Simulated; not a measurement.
# C2H4B: results and run times by method

C2H4B (SMILES [CH-]=BC) has 7 atoms, and is taken here with a charge of −1 and with spin multiplicity 1. A run at the CCSD(T)/def2-TZVPPD level (179 basis functions) took 30 s, on 2 threads of an Arm Neoverse V1.

Neighbour distances: B–C 1.32 to 1.57 Å, C–H 1.07 to 1.10 Å. Single points, run with an electronic-structure code. Settings: def2-TZVPPD (179 functions). Hardware for each run: 2 threads of an Arm Neoverse V1.

| Method | Energy (hartree) | Correlation energy (hartree) | HOMO–LUMO gap (eV) | Wall time | Notes |
| --- | --- | --- | --- | --- | --- |
| PBE-D4 | −103.29884 | – | – | 1.5 s |  |
| r²SCAN-D4 | −103.37842 | – | – | 3.3 s |  |
| B3LYP-D4 | −103.46880 | – | – | 2.3 s |  |
| PBE0-D4 | −103.31154 | – | 3.23 | 2.0 s |  |
| ωB97M-V | −103.39089 | – | – | 7.5 s |  |
| CCSD(T) | −103.20230 | −0.50560 | – | 30 s | 3 frozen orbitals |

On like hardware and at like settings, r²SCAN-D4 took about 2.2 times as long as PBE-D4, ωB97M-V about 5.0 times and CCSD(T) about 20 times. The highest filled level lies above zero in at least one run, where the extra charge is then held only by the finite basis.

The CCSD(T) run was launched with `dft run in.yaml --threads 2 --pin off --events-out ev --progress --plain --max-ram 4352MiB`.

Each time is the wall time of a single run on a shared host, where other jobs can slow it. The times of the program are those of a development build of December 2026. Unless noted, its times include a search for a lower state from other starts. The results hold for the settings shown, and need not be converged.
